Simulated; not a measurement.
# AlBH4SeO: results and run times by method

AlBH4SeO has 8 atoms, and is taken here as neutral and with spin multiplicity 1. A run at the r²SCAN-D4/def2-SVP level (98 basis functions) finished in 2.1 s, on 2 threads of an Arm Neoverse V1. Every run below took under ten seconds.

Neighbour distances include: Al–Se 2.42 Å, B–Se 1.87 Å, Al–O 1.88 Å, Al–B 2.51 Å. Single points, computed with an electronic-structure code. Each one ran with 2 threads of an Arm Neoverse V1.
- r²SCAN-D4 (def2-SVP, 98 functions; no search from other starts): 2.1 s; energy −2746.03470 hartree
- HF (STO-3G, 41 functions): 0.24 s; energy −2713.26707 hartree

No cost ratio is given, since the runs differ in settings.

The r²SCAN-D4/def2-SVP run was launched with `dft run input.yaml --threads 2 --pin off --max-ram 4350MiB --events-out events.jsonl --progress --plain --runs-dir runs`.

Each time is the wall time of a single run on a shared host, where other jobs can slow it. The times of the program are those of a development build of December 2026. Unless noted, its times include a search for a lower state from other starts. Results belong to these settings; their convergence is not shown here.
